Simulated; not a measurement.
The cost of calculations on C6H5Cu

C6H5Cu has 12 atoms, and is taken here with a charge of +1 and with spin multiplicity 2. A run at the CCSD(T)/def2-TZVPP level (320 basis functions) finished in 2.1 min, on one NVIDIA H100 GPU and 2 threads of an AMD EPYC 7R13 (Zen 3). Every run below took under five minutes.

Neighbour distances: Cu–C 1.89 Å, C–C 1.39 to 1.40 Å, C–H 1.08 to 1.09 Å. Single points, computed with an electronic-structure code. Settings: unrestricted. Each run used one NVIDIA H100 GPU and 2 threads of an AMD EPYC 7R13 (Zen 3).

Method     Basis                       Energy (hartree)  Correlation energy (hartree)  Wall time  Notes
PBE-D4     def2-TZVPP (320 functions)  −1871.39775       –                             59 s
r²SCAN-D4  def2-TZVPP (320 functions)  −1871.78181       –                             59 s
B3LYP-D4   def2-TZVPP (320 functions)  −1871.99793       –                             61 s
PBE0-D4    def2-TZVPP (320 functions)  −1871.40648       –                             48 s
ωB97M-V    def2-TZVPP (320 functions)  −1871.73316       –                             56 s
B2PLYP     def2-TZVPP (320 functions)  −1871.43454       –                             63 s       15 frozen orbitals
MP2        def2-QZVPP (592 functions)  −1870.28992       −1.39357                      88 s       15 frozen orbitals
CCSD(T)    def2-TZVPP (320 functions)  −1870.26902       −1.42382                      2.1 min    15 frozen orbitals

No ratio to PBE-D4/def2-TZVPP is drawn for the higher levels, because of different settings or searches for a lower state. ⟨S²⟩ of the unrestricted determinant reaches 1.14, against 0.75 for a pure spin state.

The CCSD(T)/def2-TZVPP run was launched with:
    dft run in.yaml --threads 2 --pin off --events-out ev --progress --plain --max-ram 32768MiB --backend cuda --devices 0, --max-vram 18GiB

Each time is the wall time of a single run on a host shared with other jobs, which makes it rough. Other jobs may have used the GPU too. The program was a development build of December 2026, and later builds may differ in speed. Unless noted, its times include a search for a lower state from other starts. Results belong to these settings; their convergence is not shown here.
